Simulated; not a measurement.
# The cost of calculations on Zr7SnO16

The system is a periodic cell of composition Zr7SnO16. A relaxation of cell and atoms at the r²SCAN level (24 atoms, 2×4×4 k mesh) took 2.1 min, on 8 threads of an Intel Xeon Platinum 8375C (Ice Lake). Every run below took under ten minutes.

Starting cell: 24 atoms, space group P222, edges of 10.124, 5.062 and 5.203 Å, angles of 90°, 11.11 Å³ per atom. Relaxations of cell and atoms, computed with an electronic-structure code. Settings: no spin polarisation.
- PBE (plane waves to 420 eV with PAW (an earlier set); 2×4×4 mesh): 62 s on 8 threads of an AMD EPYC 7R43 (Zen 3); relaxed volume 11.55 Å³/atom, gap 3.61 eV
- PBEsol (plane waves to 420 eV with PAW (an earlier set); 4×6×6 mesh; also fields on a grid): 5.5 min on 8 threads of an AMD EPYC 7R43 (Zen 3); relaxed volume 11.12 Å³/atom, gap 4.05 eV
- r²SCAN (plane waves to 500 eV with PAW (an earlier set); 2×4×4 mesh): 2.1 min on 8 threads of an Intel Xeon Platinum 8375C (Ice Lake); relaxed volume 11.29 Å³/atom, gap 4.43 eV

No ratio to PBE is drawn for r²SCAN, since the runs differ in hardware and settings.

The r²SCAN run was launched with `dft run input.yaml --threads 8 --pin off --max-ram 24576MiB --backend cpu --events-out ev --progress --plain --runs-dir out`.

Times are wall-clock times, each measured once on a shared host, where other jobs can slow it. The times of the program are those of a development build of December 2026. Gaps are read on the k mesh, which can miss the band edges. Results belong to these settings; their convergence is not shown here.
